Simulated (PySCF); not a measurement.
Timings for C6H13O2: ωB97X and PBE0

C6H13O2 (SMILES CC(C)(C)CC([O-])O) has 21 atoms, and is taken here with a charge of −1 and with spin multiplicity 1. An NMR calculation at the PBE0/pcSseg-1 level (201 basis functions) needed 29 s in PySCF, on 1 thread of an Arm Neoverse V1. Every run below took under a minute.

Neighbour distances: C–O 1.31 to 1.48 Å, C–C 1.53 to 1.55 Å, O–H 0.97 Å, C–H 1.10 to 1.14 Å. NMR calculation, computed with PySCF 2.14.0 (with in-house routines). Settings: pcSseg-1 (201 functions); density fitting. PBE0 took 29 s on 1 thread of an Arm Neoverse V1. Result: mean C shielding 136.3 ppm, mean H shielding 30.09 ppm, HOMO–LUMO gap 5.05 eV.

The geometry is the same as above. Single point, computed with PySCF 2.14.0 (with in-house routines). Settings: ma-def2-SVP (209 functions); density fitting; continuum solvent, dichloromethane. ωB97X-D3(BJ) took 18 s on 1 thread of an Arm Neoverse V1. Result: energy −386.92826 hartree, HOMO–LUMO gap 9.12 eV.

Times are wall-clock times, each measured once on a host shared with other jobs, which makes it rough. Results belong to these settings; their convergence is not shown here.
